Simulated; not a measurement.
# C2H2ClN at 2 levels of theory: results, times and hardware

C2H2ClN (SMILES N=C=CCl) has 6 atoms, and is taken here as neutral and with spin multiplicity 1. A geometry optimisation at the CAM-B3LYP-D4/def2-TZVP level (142 basis functions) finished in 2.3 min, on 1 thread of an Arm Neoverse N1. Every run below took under five minutes.

Neighbour distances at the start include: C–Cl 1.74 Å, C–N 1.24 Å, C–C 1.33 Å, N–H 1.04 Å. Geometry optimisation, computed with an electronic-structure code. Settings: def2-TZVP (142 functions). CAM-B3LYP-D4 took 2.3 min on 1 thread of an Arm Neoverse N1. Result: energy −592.31822 hartree, dipole 1.96 D.

Neighbour distances at the start include: C–Cl 1.63 Å, C–N 1.16 Å, C–C 1.29 Å, N–H 1.05 Å. Geometry optimisation, run with an electronic-structure code. Settings: def2-SVP (70 functions); unrestricted. HF took 21 s on 1 thread of an Arm Neoverse V2. Result: energy −590.53307 hartree, dipole 2.16 D.

The CAM-B3LYP-D4/def2-TZVP run was launched with `dft run input.yaml --threads 1 --pin off --max-ram 2560MiB --backend cpu --events-out ev --progress --plain --runs-dir out`.

Each time is the wall time of a single run on a host shared with other jobs, which makes it rough. The program was a development build of December 2026, and later builds may differ in speed. Unless noted, its times include a search for a lower state from other starts. The results hold for the settings shown, and need not be converged.
